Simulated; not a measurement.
# CH3NO4Ti at 11 levels of theory: results, times and hardware

CH3NO4Ti (SMILES O=C=[N][Ti]([OH])([OH])[OH]) has 10 atoms, and is taken here as neutral and with spin multiplicity 1. A run at the CCSD(T)/def2-SVP level (130 basis functions) finished in 32 s, on 4 threads of an Arm Neoverse V2. Every run below took under a minute.

Neighbour distances include: Ti–O 1.78 to 1.79 Å, Ti–N 1.91 Å, C–O 1.17 Å, C–N 1.20 Å. Single points, run with an electronic-structure code. Each one ran with 4 threads of an Arm Neoverse V2.

| Method | Basis | Energy (hartree) | Correlation energy (hartree) | HOMO–LUMO gap (eV) | Dipole (D) | Wall time | Notes |
| --- | --- | --- | --- | --- | --- | --- | --- |
| LDA | def2-TZVPP (292 functions) | −1240.50793 | – | 4.05 | – | 2.1 s |  |
| revPBE-D4 | def2-TZVPP (292 functions) | −1245.25797 | – | 4.07 | – | 3.6 s |  |
| B97M-V | def2-TZVPP (292 functions) | −1245.12992 | – | 4.48 | – | 15 s |  |
| r²SCAN-D4 | def2-TZVPP (292 functions) | −1245.23289 | – | 4.46 | 3.27 | 8.0 s | also forces |
| CAM-B3LYP-D4 | def2-TZVPP (292 functions) | −1245.33882 | – | 8.80 | – | 6.5 s |  |
| HSE06-D4 | def2-TZVPP (292 functions) | −1244.78525 | – | 5.61 | – | 6.5 s |  |
| PBE0-D4 | def2-TZVPP (292 functions) | −1244.81128 | – | 6.39 | – | 6.0 s |  |
| B2PLYP | def2-TZVPP (292 functions) | −1245.02184 | – | – | – | 12 s | 11 frozen orbitals |
| MP2 | def2-TZVPP (292 functions) | −1244.03857 | −1.71978 | – | – | 7.0 s | 11 frozen orbitals |
| RPA@PBE | def2-TZVPP (292 functions) | −1244.77778 | −2.60591 | – | – | 15 s | 11 frozen orbitals |
| CCSD(T) | def2-SVP (130 functions) | −1243.09428 | −1.39264 | – | – | 32 s | 11 frozen orbitals |

With matching settings and hardware, B2PLYP/def2-TZVPP took about 5.5 times as long as LDA/def2-TZVPP, MP2/def2-TZVPP about 3.3 times and RPA@PBE/def2-TZVPP about 6.9 times. No ratio to LDA/def2-TZVPP is drawn for r²SCAN-D4/def2-TZVPP or CCSD(T)/def2-SVP, since the runs differ in settings.

The CCSD(T)/def2-SVP run was launched with `dft run in.yaml --threads 4 --pin off --events-out ev --progress --plain --max-ram 11315MiB`.

Times are wall-clock times, each measured once on a shared host, where other jobs can slow it. The program was a development build of December 2026, and later builds may differ in speed. Unless noted, its times include a search for a lower state from other starts. The results hold for the settings shown, and need not be converged.
